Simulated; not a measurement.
# AlB2H5O at 6 levels of theory: results, times and hardware

AlB2H5O has 9 atoms, and is taken here as neutral and with spin multiplicity 1. A run at the CCSD(T)/def2-TZVPP level (205 basis functions) needed 54 s, on 2 threads of an Arm Neoverse V1. Every run below took under a minute.

Neighbour distances include: Al–B 2.14 Å, B–O 1.30 to 1.53 Å, B–B 1.80 Å, Al–H 1.59 to 1.60 Å. Single points, run with an electronic-structure code. Settings: def2-TZVPP (205 functions). Each run used 2 threads of an Arm Neoverse V1.

| Method | Energy (hartree) | Correlation energy (hartree) | HOMO–LUMO gap (eV) | Wall time | Notes |
| --- | --- | --- | --- | --- | --- |
| PBE-D4 | −370.10461 | – | – | 2.3 s |  |
| r²SCAN-D4 | −370.30835 | – | – | 4.2 s |  |
| B3LYP-D4 | −370.45683 | – | – | 2.7 s |  |
| PBE0-D4 | −370.14199 | – | 5.33 | 2.9 s |  |
| ωB97M-V | −370.33371 | – | – | 9.5 s |  |
| CCSD(T) | −369.70081 | −0.59190 | – | 54 s | 8 frozen orbitals |

On like hardware and at like settings, r²SCAN-D4 took about 1.9 times as long as PBE-D4, ωB97M-V about 4.2 times and CCSD(T) about 24 times.

The CCSD(T) run was launched with `dft run in.yaml --threads 2 --pin off --events-out ev --progress --plain --max-ram 4352MiB`.

Times are wall-clock times, each measured once on a shared host, where other jobs can slow it. The times of the program are those of a development build of December 2026. Unless noted, its times include a search for a lower state from other starts. The results hold for the settings shown, and need not be converged.
